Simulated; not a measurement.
# How long does r²SCAN take for AgGeH4SO?

AgGeH4SO (SMILES [OH][GeH]([SH2+])[Ag]) has 8 atoms, and is taken here with a charge of +1 and with spin multiplicity 1. A run at the r²SCAN-D4/def2-SVP level (115 basis functions) took 2.5 s, on 2 threads of an Arm Neoverse V2. Every run below took under ten seconds.

Neighbour distances include: Ag–Ge 2.52 Å, Ge–S 2.59 Å, Ge–O 1.71 Å, Ge–H 1.55 Å. Single points, run with an electronic-structure code. Hardware for each run: 2 threads of an Arm Neoverse V2.

| Method | Basis | Energy (hartree) | Wall time | Notes |
| --- | --- | --- | --- | --- |
| r²SCAN-D4 | def2-SVP (115 functions) | −2699.10565 | 2.5 s | no search from other starts; core potential |
| HF | STO-3G (63 functions) | −7667.49886 | 0.84 s |  |

No ratio is drawn from the two times, since the runs differ in settings.

The r²SCAN-D4/def2-SVP run was launched with `dft run input.yaml --threads 2 --pin off --max-ram 4350MiB --events-out events.jsonl --progress --plain --runs-dir runs`.

Each time is the wall time of a single run on a shared host, where other jobs can slow it. The times of the program are those of a development build of December 2026. Unless noted, its times include a search for a lower state from other starts. Results belong to these settings; their convergence is not shown here.
